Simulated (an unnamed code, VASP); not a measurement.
# UPd2Si2 at 2 levels of theory: results, times and hardware

The system is a periodic cell of composition UPd2Si2. A run at the r²SCAN level (5 atoms, 6×6×6 k mesh) took 22 s in the unnamed code, on 1 thread of an Intel Xeon 6975P-C (Granite Rapids).

Cell: 10 atoms, edges of 10.186, 5.812 and 5.873 Å, angles of 90°, 150.5° and 90°, 17.10 Å³ per atom. Single point with forces, stress and populations, computed with VASP 6.6.1. Settings: plane waves to 500 eV with PAW (Pd, Si, U); a 4×3×8 k mesh; spin-polarised; symmetry off; PBE. Result: no gap, pressure −0.2 GPa, largest force 0.038 eV/Å.

Another cell: 5 atoms, space group I4/mmm, edges of 5.812 Å, angles of 137°, 137° and 62.4°, 18.04 Å³ per atom. Single point with forces and stress, computed with the unnamed code. Settings: plane waves to 500 eV with PAW; a 6×6×6 k mesh; no spin polarisation. r²SCAN took 22 s on 1 thread of an Intel Xeon 6975P-C (Granite Rapids). Result: no gap, pressure −9.5 GPa, largest force 0.149 eV/Å.

The r²SCAN run was launched with `dft run input.yaml --threads 1 --pin off --max-ram 2560MiB --backend cpu --events-out ev --progress --plain --runs-dir out`.

Times are wall-clock times, each measured once on a host shared with other jobs, which makes it rough. The times of the unnamed code are those of a development build of December 2026. Some runs may not have reached the lowest state. Results belong to these settings; their convergence is not shown here.
